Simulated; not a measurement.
# Timings for C4H5BrO2Si: r²SCAN, CCSD(T) and more

C4H5BrO2Si (SMILES C#C[Si]1(Br)OCCO1) has 13 atoms, and is taken here as neutral and with spin multiplicity 1. A run at the CCSD(T)/def2-SVP level (159 basis functions) took 81 s, on 2 threads of an Intel Xeon at 2.7 GHz. Every run below took under five minutes.

Neighbour distances include: Si–Br 2.20 Å, Si–O 1.66 Å, Si–C 1.81 Å, C–O 1.42 Å. Single points, computed with an electronic-structure code. Each one ran with 2 threads of an Intel Xeon at 2.7 GHz.

| Method | Basis | Energy (hartree) | Correlation energy (hartree) | Wall time | Notes |
| --- | --- | --- | --- | --- | --- |
| MP2 | def2-TZVPP (346 functions) | −3167.15438 | −1.47750 | 23 s | 20 frozen orbitals |
| CCSD(T) | def2-SVP (159 functions) | −3166.16221 | −1.27656 | 81 s | 20 frozen orbitals |

No ratio is drawn from the two times, since the runs differ in settings.

Another geometry was used too. Neighbour distances include: Si–Br 2.19 Å, Si–O 1.63 Å, Si–C 1.84 Å, C–O 1.40 Å. Single point, computed with an electronic-structure code. Settings: def2-SVP (159 functions); no search from other starts. r²SCAN-D4 took 3.3 s on 2 threads of an Intel Xeon at 2.7 GHz. Result: energy −3168.74980 hartree.

The CCSD(T)/def2-SVP run was launched with `dft run input.yaml --threads 2 --pin off --max-ram 5220MiB --events-out events.jsonl --progress --plain --runs-dir runs`.

Each time is the wall time of a single run on a host shared with other jobs, which makes it rough. The times of the program are those of a development build of December 2026. Unless noted, its times include a search for a lower state from other starts. Results belong to these settings; their convergence is not shown here.
